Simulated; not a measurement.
# Timings for C6H6FNS: r²SCAN, CCSD(T) and more

C6H6FNS (SMILES CSc1ccc(F)cn1) has 15 atoms, and is taken here as neutral and with spin multiplicity 1. A run at the CCSD(T)/def2-SVP level (160 basis functions) took 62 s, on 4 threads of an Arm Neoverse V1. Every run below took under five minutes.

Neighbour distances include: C–S 1.76 to 1.80 Å, C–F 1.33 Å, C–N 1.33 Å, C–C 1.38 to 1.41 Å. Single points, run with an electronic-structure code. Each run used 4 threads of an Arm Neoverse V1.
- MP2 (def2-TZVPP, 374 functions; 13 frozen orbitals): 15 s; energy −783.83567 hartree, correlation energy −1.57067 hartree
- CCSD(T) (def2-SVP, 160 functions; 13 frozen orbitals): 62 s; energy −783.04356 hartree, correlation energy −1.36026 hartree

No cost ratio is given, since the runs differ in settings.

Another geometry was used too. Neighbour distances include: C–S 1.75 to 1.81 Å, C–F 1.35 Å, C–N 1.32 Å, C–C 1.38 to 1.40 Å. Single point, computed with an electronic-structure code. Settings: def2-SVP (160 functions); no search from other starts. r²SCAN-D4 took 2.7 s on 4 threads of an Arm Neoverse V1. Result: energy −784.38470 hartree.

The CCSD(T)/def2-SVP run was launched with `dft run input.yaml --threads 4 --pin off --max-ram 7830MiB --events-out events.jsonl --progress --plain --runs-dir runs`.

Each time is the wall time of a single run on a host shared with other jobs, which makes it rough. The times of the program are those of a development build of December 2026. Unless noted, its times include a search for a lower state from other starts. Results belong to these settings; their convergence is not shown here.
